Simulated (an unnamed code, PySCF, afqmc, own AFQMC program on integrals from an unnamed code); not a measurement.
# What PBE cost for BO

BO has 2 atoms, and is taken here as neutral and with spin multiplicity 2. A run at the AFQMC/HF/cc-pVTZ level (60 basis functions) finished in afqmc, on one NVIDIA H100 GPU and 2 threads of an AMD EPYC 7R13 (Zen 3), building on an earlier run.

Neighbour distances: B–O 1.20 Å. The geometry need not be a minimum. Single points, run with the unnamed code.

| Method | Basis | Energy (hartree) | Correlation energy (hartree) | Wall time | Hardware | Notes |
| --- | --- | --- | --- | --- | --- | --- |
| PBE | cc-pVDZ (28 functions) | −99.91324 | – | 0.27 s | 1 thread, AMD EPYC 7R13 (Zen 3) | unrestricted |
| r²SCAN | cc-pVDZ (28 functions) | −99.98091 | – | 0.64 s | 1 thread, AMD EPYC 7R13 (Zen 3) | unrestricted |
| HF | cc-pVDZ (28 functions) | −99.52682 | – | 0.12 s | 1 thread, AMD EPYC 7R13 (Zen 3) | unrestricted |
| B3LYP | cc-pVDZ (28 functions) | −100.03261 | – | 0.36 s | 1 thread, AMD EPYC 7R13 (Zen 3) | unrestricted |
| PBE0 | cc-pVDZ (28 functions) | −99.91312 | – | 0.34 s | 1 thread, AMD EPYC 7R13 (Zen 3) | unrestricted |
| ωB97M-V | cc-pVDZ (28 functions) | −100.00057 | – | 0.91 s | 1 thread, AMD EPYC 7R13 (Zen 3) | unrestricted |
| B2PLYP | cc-pVDZ (28 functions) | −99.94654 | – | 0.62 s | 1 thread, AMD EPYC 7R13 (Zen 3) | 2 frozen orbitals; unrestricted |
| MP2 | def2-SVP (28 functions) | −99.68106 | −0.23924 | 0.21 s | 1 thread, Arm Neoverse V1 | 2 frozen orbitals; unrestricted; also forces |
| RPA@PBE | cc-pVDZ (28 functions) | −99.87763 | −0.36850 | 0.49 s | 1 thread, AMD EPYC 7R13 (Zen 3) | 2 frozen orbitals; unrestricted |
| SC-NEVPT2(5,5) | 6-31G (18 functions) | −99.64352 | – | 0.24 s | 1 thread, Arm Neoverse V1 | frozen core; restricted open-shell |
| CCSD(T) | cc-pVDZ (28 functions) | −99.78028 | −0.25345 | 0.77 s | 1 thread, AMD EPYC 7R13 (Zen 3) | 2 frozen orbitals; unrestricted |
| CCSD(T) | def2-QZVPPD (129 functions) | −99.89951 | −0.33363 | 4.6 s | 1 × NVIDIA H100 + 1 thread, AMD EPYC 7R13 (Zen 3) | 2 frozen orbitals; unrestricted |
| CCSDT(Q) | cc-pVDZ (28 functions) | −99.78234 | −0.25551 | 4.8 s | 1 thread, AMD EPYC 7R13 (Zen 3) | 2 frozen orbitals; unrestricted |
| CCSDTQ | cc-pVDZ (28 functions) | −99.78206 | −0.25523 | 10 s | 1 × NVIDIA H100 + 5 threads, AMD EPYC 7R13 (Zen 3) | 2 frozen orbitals; unrestricted |
| full CI | cc-pVDZ (28 functions) | −99.78206 | – | 20 s | 1 × NVIDIA H100 + 5 threads, AMD EPYC 7R13 (Zen 3) | 2 frozen orbitals; restricted open-shell |

No ratio to PBE/cc-pVDZ is drawn for the higher levels, because of different hardware or settings or searches for a lower state. CCSDTQ/cc-pVDZ lies 1.78 millihartree below CCSD(T)/cc-pVDZ.

The starting geometry is the same as above. Geometry optimisations, run with the unnamed code. Settings: unrestricted.

| Method | Basis | Energy (hartree) | Correlation energy (hartree) | Dipole (D) | Wall time | Hardware | Notes |
| --- | --- | --- | --- | --- | --- | --- | --- |
| PBE-D4 | def2-TZVPP (62 functions) | −99.95022 | – | 2.16 | 7.1 s | 1 thread, Intel Xeon at 2.5 GHz (Skylake/Cascade Lake) |  |
| r²SCAN-D4 | def2-TZVPP (62 functions) | −100.01569 | – | 2.32 | 9.2 s | 1 thread, Intel Xeon at 2.5 GHz (Skylake/Cascade Lake) |  |
| B3LYP-D4 | def2-TZVPP (62 functions) | −100.07063 | – | 2.38 | 7.2 s | 1 thread, Intel Xeon at 2.5 GHz (Skylake/Cascade Lake) |  |
| B2PLYP | def2-TZVPP (62 functions) | −99.99938 | – | – | 23 s | 1 thread, Intel Xeon at 2.5 GHz (Skylake/Cascade Lake) | 2 frozen orbitals |
| MP2 | def2-TZVPP (62 functions) | −99.85721 | −0.29729 | – | 11 s | 1 thread, Intel Xeon at 2.5 GHz (Skylake/Cascade Lake) | 2 frozen orbitals |
| CCSD(T) | cc-pV(T+d)Z | −99.87016 | −0.31464 | – | 55 s | 2 threads, Intel Xeon at 2.5 GHz (Skylake/Cascade Lake) | 2 frozen orbitals |

No ratio to PBE-D4/def2-TZVPP is drawn for the higher levels, because of different hardware or settings or possibly different numbers of steps.

The geometry is the same as at the start above. Single points, computed with afqmc (an in-house AFQMC program). Settings: unrestricted; 9 correlated electrons; integrals made beforehand.

| Method | Basis | Energy (hartree) | Hardware | Notes |
| --- | --- | --- | --- | --- |
| AFQMC/HF | 6-31G (18 functions) | −99.65688 | 1 thread, Intel Xeon Platinum 8488C (Sapphire Rapids) | phaseless, with the HF trial state; statistical error 1.49 millihartree |
| AFQMC/HF | cc-pVTZ (60 functions) | −99.87367 | 1 × NVIDIA H100 + 2 threads, AMD EPYC 7R13 (Zen 3) | phaseless, with the HF trial state; statistical error 1.35 millihartree |

Another geometry was used too. Neighbour distances: B–O 1.24 Å. Single points, run with PySCF 2.14.0 (with in-house routines). Settings: unrestricted. Each run used 1 thread of an Arm Neoverse V2.

| Method | Basis | Energy (hartree) | Correlation energy (hartree) | Dipole (D) | Notes |
| --- | --- | --- | --- | --- | --- |
| HF | aug-cc-pVTZ (92 functions) | −99.55343 | – | 3.03 | density fitting |
| B3LYP-D3(BJ) | ma-def2-TZVP (70 functions) | −100.06928 | – | 2.51 | density fitting |
| MP2 | aug-cc-pVTZ (92 functions) | −99.85996 | −0.30648 | – | 2 frozen orbitals |
| CCSD(T) | aug-cc-pVTZ (92 functions) | −99.87535 | −0.32187 | – | 2 frozen orbitals |

No ratio to HF/aug-cc-pVTZ is drawn for B3LYP-D3(BJ)/ma-def2-TZVP, MP2/aug-cc-pVTZ or CCSD(T)/aug-cc-pVTZ, since the runs differ in settings. MP2/aug-cc-pVTZ gives 95 % of the correlation energy of CCSD(T)/aug-cc-pVTZ.

The AFQMC/HF/cc-pVTZ run was launched with `afqmc ham --method phaseless --trial hf --walkers 2600 --populations 20 --least-time 40 --time-step 0.005 --steps-per-block 20 --equilibration-blocks 112 --max-blocks 4000 --target-error 0.0009000000000000001 --factor-cut 1e-05 --start spin_pure --seed 4790 --taylor-order 6`.

Each time is the wall time of a single run on a shared host, where other jobs can slow it. Other jobs may have used the GPU too. The unnamed code was a development build of December 2026, and later builds may differ in speed. Unless noted, its times include a search for a lower state from other starts. The results hold for the settings shown, and need not be converged.
